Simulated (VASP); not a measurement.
# How long does r²SCAN take for CaPt2?

The system is a crystal of composition CaPt2. A relaxation of cell and atoms at the r²SCAN level (3 atoms, 5×5×5 k mesh) needed 14 min in VASP, with 1 MPI rank on an Intel Xeon.

Starting cell: 3 atoms, space group I4/mmm, edges of 4.147, 4.147 and 5.649 Å, angles of 68.5°, 68.5° and 90°, 27.67 Å³ per atom. Relaxations of cell and atoms, computed with VASP 6.6.1. Settings: a 5×5×5 k mesh; no spin polarisation. Hardware for each run: 1 MPI rank on an Intel Xeon.

| Method | Basis | Relaxed volume (Å³/atom) | Gap (eV) | Wall time |
| --- | --- | --- | --- | --- |
| RPBE | PAW (Ca_sv, Pt), 500 eV | 22.89 | none | 2.8 min |
| revPBE | PAW (Ca_sv, Pt), 500 eV | 22.72 | none | 3.0 min |
| r²SCAN | PAW (Ca_sv, Pt), 550 eV | 21.81 | none | 14 min |

No ratio to RPBE is drawn for r²SCAN, since the runs differ in settings. The time of r²SCAN includes a first relaxation with PBE, which took 2.3 min.

Each step of the r²SCAN run was launched with `mpirun -np 1 vasp_std > vasp.out`.

Times are wall-clock times, each measured once on a shared host, where other jobs can slow it. Results belong to these settings; their convergence is not shown here.
